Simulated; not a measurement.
# Timings for Cu6P: PBE, RPA@PBE and more

Cu6P has 7 atoms, and is taken here with a charge of −1 and with spin multiplicity 1. A run at the RPA@PBE/def2-SVPD level (228 basis functions) finished in 25 s, on 4 threads of an Intel Xeon Platinum 8259CL (Cascade Lake), building on an earlier run. Every run below took under a minute.

Neighbour distances: Cu–Cu 2.36 to 2.70 Å, Cu–P 2.22 to 2.28 Å. Single points, computed with an electronic-structure code. Settings: no search from other starts. Hardware for each run: 4 threads of an Intel Xeon Platinum 8259CL (Cascade Lake).

| Method | Basis | Energy (hartree) | Correlation energy (hartree) | HOMO–LUMO gap (eV) | Wall time | Notes |
| --- | --- | --- | --- | --- | --- | --- |
| PBE-D4 | def2-SVPD (228 functions) | −10181.63286 | – | 1.10 | 9.0 s | started from an earlier run |
| r²SCAN-D4 | def2-TZVPD (331 functions) | −10184.68377 | – | 1.27 | 44 s | started from an earlier run |
| HF | 6-31G (175 functions) | −10172.51879 | – | 5.60 | 11 s |  |
| B3LYP-D4 | 6-31G (175 functions) | −10183.10495 | – | 2.01 | 26 s |  |
| PBE0-D4 | def2-SVPD (228 functions) | −10181.62404 | – | 2.41 | 19 s | started from an earlier run |
| MP2 | def2-SVPD (228 functions) | −10175.09824 | −2.17685 | – | 29 s | 59 frozen orbitals; started from an earlier run |
| RPA@PBE | def2-SVPD (228 functions) | −10175.45770 | −2.79332 | – | 25 s | 59 frozen orbitals; started from an earlier run |

With matching settings and hardware, B3LYP-D4/6-31G took about 2.5 times as long as HF/6-31G. No ratio to HF/6-31G is drawn for PBE0-D4/def2-SVPD, MP2/def2-SVPD or RPA@PBE/def2-SVPD, since the runs differ in settings.

The RPA@PBE/def2-SVPD run was launched with `dft run in.yaml --threads 4 --pin off --events-out ev --progress --plain --max-ram 8704MiB`.

Times are wall-clock times, each measured once on a shared host, where other jobs can slow it. The program was a development build of December 2026, and later builds may differ in speed. Results belong to these settings; their convergence is not shown here.
